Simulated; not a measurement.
# C6H6FNO: results and run times by method

C6H6FNO (SMILES C=COc1cc(F)c[nH]1) has 15 atoms, and is taken here as neutral and with spin multiplicity 1. A run at the r²SCAN-D4/def2-SVP level (156 basis functions) finished in 2.5 s, on 4 threads of an Arm Neoverse V1. Every run below took under ten seconds.

Neighbour distances include: C–F 1.34 Å, C–O 1.36 to 1.37 Å, C–N 1.36 to 1.37 Å, C–C 1.32 to 1.41 Å. Single points, computed with an electronic-structure code. Hardware for each run: 4 threads of an Arm Neoverse V1.
- r²SCAN-D4 (def2-SVP, 156 functions; no search from other starts): 2.5 s; energy −461.41998 hartree
- HF (STO-3G, 51 functions): 0.24 s; energy −453.45997 hartree

No ratio is drawn from the two times, since the runs differ in settings.

The r²SCAN-D4/def2-SVP run was launched with `dft run input.yaml --threads 4 --pin off --max-ram 7830MiB --events-out events.jsonl --progress --plain --runs-dir runs`.

Each time is the wall time of a single run on a host shared with other jobs, which makes it rough. The times of the program are those of a development build of December 2026. Unless noted, its times include a search for a lower state from other starts. The results hold for the settings shown, and need not be converged.
